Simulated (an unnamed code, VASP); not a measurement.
# How long does r²SCAN take for Mo2SeS3?

The system is a crystal of composition Mo2SeS3. A relaxation of cell and atoms at the r²SCAN+rVV10 level (6 atoms, 6×6×4 k mesh) took 62 min in VASP, with 1 MPI rank on an Intel Xeon.

Starting cell: 6 atoms, space group P-4m2, edges of 3.868, 3.868 and 6.510 Å, angles of 90°, 16.24 Å³ per atom. Relaxation of cell and atoms, run with VASP 6.6.1. Settings: plane waves to 550 eV with PAW (Mo_sv, S, Se); a 6×6×4 k mesh; no spin polarisation. r²SCAN+rVV10 took 62 min with 1 MPI rank on an Intel Xeon. Result: relaxed volume 16.95 Å³/atom, no gap.

The time of r²SCAN+rVV10 includes a first relaxation with PBE, which took 8.2 min.

Starting cell: 6 atoms, space group P1, edges of 3.838, 3.954 and 6.559 Å, angles of 90.8°, 91.2° and 90.9°, 16.58 Å³ per atom. Relaxation of cell and atoms, run with the unnamed code. Settings: plane waves to 420 eV with PAW; a 4×4×4 k mesh; no spin polarisation; PBEsol. Result: relaxed volume 17.35 Å³/atom, no gap.

Each step of the r²SCAN+rVV10 run was launched with `mpirun -np 1 vasp_std > vasp.out`.

Times are wall-clock times, each measured once on a shared host, where other jobs can slow it. The results hold for the settings shown, and need not be converged.
